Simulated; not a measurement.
# What PBEsol and HSE06 cost for AlSiCN

The system is a periodic cell of composition AlSiCN. A run at the HSE06 level (96 atoms, 1×1×1 k mesh) needed 32 s, on one NVIDIA GB300 GPU and 8 threads of an Arm Neoverse V2. Every run below took under a minute.

Cell: 96 atoms, space group P1, edges of 9.328, 10.733 and 10.071 Å, angles of 90°, 10.50 Å³ per atom. Single point with forces, populations and analysis of states, run with an electronic-structure code. Settings: plane waves to 420 eV with PAW; a 1×1×1 k mesh; no spin polarisation. HSE06 took 32 s on one NVIDIA GB300 GPU and 8 threads of an Arm Neoverse V2. Result: gap 3.02 eV, largest force 0.244 eV/Å.

Starting cell: 96 atoms, space group P1, edges of 9.285, 10.721 and 10.031 Å, angles of 90°, 10.40 Å³ per atom. Relaxation of the atoms and part of the cell, computed with an electronic-structure code. Further output: populations. Settings: plane waves to 420 eV with PAW; a 1×1×1 shifted k mesh; no spin polarisation; symmetry off. PBEsol took 27 s on one NVIDIA GB300 GPU and 8 threads of an Arm Neoverse V2. Result: relaxed volume 10.50 Å³/atom, gap 2.11 eV.

The HSE06 run was launched with `dft run in.yaml --threads 8 --pin off --max-ram 76000MiB --runs-dir r --events-out ev --progress --plain --backend cuda --devices 0,`.

Each time is the wall time of a single run on a shared host, where other jobs can slow it. Other jobs may have used the GPU too. The times of the program are those of a development build of December 2026. Gaps are read on the k mesh, which can miss the band edges. The results hold for the settings shown, and need not be converged.
